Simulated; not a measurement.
The cost of calculations on CH4BFSe

CH4BFSe (SMILES FCB[SeH]) has 8 atoms, and is taken here as neutral and with spin multiplicity 1. A run at the r²SCAN-D4/def2-SVP level (94 basis functions) took 1.7 s, on 2 threads of an Arm Neoverse V1. Every run below took under ten seconds.

Neighbour distances include: B–Se 1.87 Å, C–F 1.39 Å, B–C 1.58 Å, Se–H 1.44 Å. Single points, run with an electronic-structure code. Each one ran with 2 threads of an Arm Neoverse V1.

Method     Basis                    Energy (hartree)  Wall time  Notes
r²SCAN-D4  def2-SVP (94 functions)  −2566.25494       1.7 s      no search from other starts
HF         STO-3G (37 functions)    −2535.71335       0.16 s

No ratio is drawn from the two times, since the runs differ in settings.

The r²SCAN-D4/def2-SVP run was launched with:
    dft run input.yaml --threads 2 --pin off --max-ram 4350MiB --events-out events.jsonl --progress --plain --runs-dir runs

Times are wall-clock times, each measured once on a host shared with other jobs, which makes it rough. The program was a development build of December 2026, and later builds may differ in speed. Unless noted, its times include a search for a lower state from other starts. Results belong to these settings; their convergence is not shown here.
